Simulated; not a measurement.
# The cost of calculations on Si2NH

Si2NH (SMILES [NH-][Si]#[Si]) has 4 atoms, and is taken here with a charge of −1 and with spin multiplicity 2. A run at the CCSD(T)/def2-SVPD level (76 basis functions) finished in 8.7 s, on 1 thread of an Intel Xeon 6975P-C (Granite Rapids).

Neighbour distances: Si–Si 2.16 Å, Si–N 1.65 Å, N–H 1.02 Å. Single points, computed with an electronic-structure code. Settings: unrestricted. Each run used 1 thread of an Intel Xeon 6975P-C (Granite Rapids).

| Method | Basis | Energy (hartree) | Correlation energy (hartree) | Wall time | Notes |
| --- | --- | --- | --- | --- | --- |
| MP2 | def2-TZVPPD (150 functions) | −633.28173 | −0.41998 | 14 s | 11 frozen orbitals |
| CCSD(T) | def2-SVPD (76 functions) | −633.00204 | −0.40627 | 8.7 s | 11 frozen orbitals |

No ratio is drawn from the two times, since the runs differ in settings. ⟨S²⟩ of the unrestricted determinant reaches 1.00, against 0.75 for a pure spin state. The T1 diagnostic reaches 0.049, so coupled cluster is less dependable here than usual.

Another geometry was used too. Neighbour distances: Si–Si 2.10 Å, Si–N 1.64 Å, N–H 1.02 Å. Single point, run with an electronic-structure code. Settings: def2-SVPD (76 functions); unrestricted; no search from other starts. r²SCAN-D4 took 1.6 s on 1 thread of an Intel Xeon 6975P-C (Granite Rapids). Result: energy −633.99455 hartree.

The CCSD(T)/def2-SVPD run was launched with `dft run input.yaml --threads 1 --pin off --max-ram 2610MiB --events-out events.jsonl --progress --plain --runs-dir runs`.

Times are wall-clock times, each measured once on a host shared with other jobs, which makes it rough. The times of the program are those of a development build of December 2026. Unless noted, its times include a search for a lower state from other starts. Results belong to these settings; their convergence is not shown here.
